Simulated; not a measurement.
# ScGa7N8 at 3 levels of theory: results, times and hardware

The system is a crystal of composition ScGa7N8. A relaxation of cell and atoms at the r²SCAN level (16 atoms, 4×4×4 k mesh) took 33 s, on 8 threads of an Intel Xeon 6975P-C (Granite Rapids). Every run below took under a minute.

Starting cell: 16 atoms, space group Cm, edges of 6.123, 6.123 and 6.468 Å, angles of 105.3°, 105.3° and 116.2°, 11.77 Å³ per atom. Relaxations of cell and atoms, run with an electronic-structure code. Settings: a 4×4×4 k mesh; no spin polarisation. Each one ran with 8 threads of an Intel Xeon 6975P-C (Granite Rapids).
- PBE (plane waves to 420 eV with PAW (an earlier set)): 20 s; relaxed volume 12.11 Å³/atom, gap 1.97 eV
- PBEsol (plane waves to 420 eV with PAW (an earlier set)): 15 s; relaxed volume 11.72 Å³/atom, gap 2.12 eV
- r²SCAN (plane waves to 500 eV with PAW (an earlier set)): 33 s; relaxed volume 11.75 Å³/atom, gap 2.57 eV

No ratio to PBE is drawn for r²SCAN, since the runs differ in settings.

The r²SCAN run was launched with `dft run input.yaml --threads 8 --pin off --max-ram 24576MiB --backend cpu --events-out ev --progress --plain --runs-dir out`.

Each time is the wall time of a single run on a host shared with other jobs, which makes it rough. The program was a development build of December 2026, and later builds may differ in speed. Gaps are read on the k mesh, which can miss the band edges. The results hold for the settings shown, and need not be converged.
